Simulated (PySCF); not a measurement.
# How long does PBE0 take for C6H8F4?

C6H8F4 (SMILES CC=C(CF)CC(F)(F)F) has 18 atoms, and is taken here as neutral and with spin multiplicity 1. An NMR calculation at the PBE0/pcSseg-1 level (210 basis functions) needed 68 s in PySCF, on 1 thread of an Arm Neoverse N1.

Neighbour distances: C–F 1.34 to 1.38 Å, C–C 1.34 to 1.51 Å, C–H 1.10 Å. NMR calculations, computed with PySCF 2.14.0 (with in-house routines). Settings: pcSseg-1 (210 functions); density fitting. Each run used 1 thread of an Arm Neoverse N1.

| Method | Mean C shielding (ppm) | Mean H shielding (ppm) | HOMO–LUMO gap (eV) | Wall time | Notes |
| --- | --- | --- | --- | --- | --- |
| CAM-B3LYP | 90.2 | 27.95 | 9.87 | 88 s |  |
| PBE0 | 93.7 | 27.87 | 7.37 | 68 s | also field gradients |

No ratio is drawn from the two times, since the runs differ in settings.

Each time is the wall time of a single run on a shared host, where other jobs can slow it. Results belong to these settings; their convergence is not shown here.
